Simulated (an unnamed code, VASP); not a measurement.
ScCl at 2 levels of theory: results, times and hardware

The system is a crystal of composition ScCl. A run at the r²SCAN level (2 atoms, 14×14×14 k mesh) finished in 2.6 min in VASP, with 1 MPI rank on an Intel Xeon Platinum 8559C (Emerald Rapids).

Starting cell: 2 atoms, space group Fm-3m, edges of 4.048 Å, angles of 60°, 23.45 Å³ per atom. Relaxation of cell and atoms, run with the unnamed code. Settings: plane waves to 420 eV with PAW; a 6×6×6 k mesh; no spin polarisation; PBE on 1 thread of an Arm Neoverse V1. Result: relaxed volume 18.27 Å³/atom, no gap.

Another cell: 2 atoms, space group Fm-3m, edges of 3.686 Å, angles of 60°, 17.70 Å³ per atom. Single point with fields on a grid, computed with VASP 6.6.1. Settings: plane waves to 550 eV with PAW (Cl, Sc_sv); a 14×14×14 k mesh; no spin polarisation. r²SCAN took 2.6 min with 1 MPI rank on an Intel Xeon Platinum 8559C (Emerald Rapids). Result: no gap, pressure 0.9 GPa.

The time of r²SCAN includes a first step with PBE, which took 31 s.

Each step of the r²SCAN run was launched with:
    mpirun -np 1 vasp_std > vasp.out

Times are wall-clock times, each measured once on a shared host, where other jobs can slow it. The unnamed code was a development build of December 2026. Results belong to these settings; their convergence is not shown here.
